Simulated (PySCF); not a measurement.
C7H5ClF2: results and run times by method

C7H5ClF2 (SMILES FC(F)c1ccccc1Cl) has 15 atoms, and is taken here as neutral and with spin multiplicity 1. An NMR calculation at the PBE0/pcSseg-1 level (202 basis functions) finished in 34 s in PySCF, on 1 thread of an Intel Xeon Platinum 8488C (Sapphire Rapids).

Neighbour distances: C–Cl 1.73 Å, C–F 1.36 Å, C–C 1.38 to 1.51 Å, C–H 1.08 to 1.10 Å. NMR calculation, computed with PySCF 2.14.0 (with in-house routines). Settings: pcSseg-1 (202 functions); density fitting. PBE0 took 34 s on 1 thread of an Intel Xeon Platinum 8488C (Sapphire Rapids). Result: mean C shielding 52.3 ppm, mean H shielding 23.95 ppm, HOMO–LUMO gap 6.48 eV.

The geometry is the same as above. Single point, computed with PySCF 2.14.0 (with in-house routines). Settings: 6-31+G* (194 functions); density fitting; continuum solvent, benzene. PBE took 18 s on 1 thread of an Intel Xeon Platinum 8488C (Sapphire Rapids). Result: energy −928.91581 hartree, HOMO–LUMO gap 4.53 eV, dipole 2.99 D.

Times are wall-clock times, each measured once on a host shared with other jobs, which makes it rough. Results belong to these settings; their convergence is not shown here.
